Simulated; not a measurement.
How long does CCSD(T) take for CH5BS2?

CH5BS2 (SMILES CSBS) has 9 atoms, and is taken here as neutral and with spin multiplicity 1. A run at the CCSD(T)/def2-TZVPP level (216 basis functions) needed 89 s, on 2 threads of an Intel Xeon Platinum 8259CL (Cascade Lake). Every run below took under five minutes.

Neighbour distances include: C–S 1.81 Å, B–S 1.77 to 1.79 Å, S–H 1.35 Å, C–H 1.09 Å. Single points, run with an electronic-structure code. Each run used 2 threads of an Intel Xeon Platinum 8259CL (Cascade Lake).

Method     Basis                       Energy (hartree)  Correlation energy (hartree)  HOMO–LUMO gap (eV)  Dipole (D)  Wall time  Notes
LDA        def2-TZVPP (216 functions)  −859.02897        –                             4.17                –           3.3 s
BLYP-D4    def2-TZVPP (216 functions)  −862.41946        –                             4.28                –           4.1 s
B97M-V     def2-TZVPP (216 functions)  −862.26166        –                             4.90                –           11 s
r²SCAN-D4  def2-TZVPP (216 functions)  −862.35496        –                             4.77                1.70        8.0 s      also forces
BHLYP-D4   def2-TZVPP (216 functions)  −862.41436        –                             8.28                –           5.5 s
HSE06-D4   def2-TZVPP (216 functions)  −862.07244        –                             5.50                –           6.0 s
PBE0-D4    def2-TZVPP (216 functions)  −862.09213        –                             6.27                –           5.5 s
PBE-QIDH   def2-TZVPP (216 functions)  −861.90497        –                             –                   –           16 s       12 frozen orbitals
MP2        def2-QZVPP (404 functions)  −861.33363        −0.68227                      –                   –           38 s       12 frozen orbitals
RPA@PBE    def2-TZVPP (216 functions)  −861.67355        −1.09577                      –                   –           7.5 s      12 frozen orbitals
CCSD(T)    def2-TZVPP (216 functions)  −861.34397        −0.71792                      –                   –           89 s       12 frozen orbitals

At the same numerical settings on the same kind of machine, PBE-QIDH/def2-TZVPP took about 4.7 times as long as LDA/def2-TZVPP, RPA@PBE/def2-TZVPP about 2.3 times and CCSD(T)/def2-TZVPP about 27 times. No ratio to LDA/def2-TZVPP is drawn for r²SCAN-D4/def2-TZVPP or MP2/def2-QZVPP, since the runs differ in settings.

Neighbour distances at the start include: C–S 1.82 Å, B–S 1.78 Å, S–H 1.33 Å, C–H 1.08 Å. Geometry optimisations, run with an electronic-structure code.

Method     Basis                    Energy (hartree)  Dipole (D)  Wall time  Hardware
r²SCAN-D4  6-31G* (78 functions)    −862.26361        1.86        15 s       2 threads, Arm Neoverse V2
B3LYP-D4   def2-SVP (89 functions)  −862.15231        1.53        18 s       1 thread, Arm Neoverse V2

No ratio is drawn from the two times, since the runs differ in hardware and settings.

The CCSD(T)/def2-TZVPP run was launched with:
    dft run in.yaml --threads 2 --pin off --events-out ev --progress --plain --max-ram 4352MiB

Each time is the wall time of a single run on a host shared with other jobs, which makes it rough. The program was a development build of December 2026, and later builds may differ in speed. Unless noted, its times include a search for a lower state from other starts. Results belong to these settings; their convergence is not shown here.
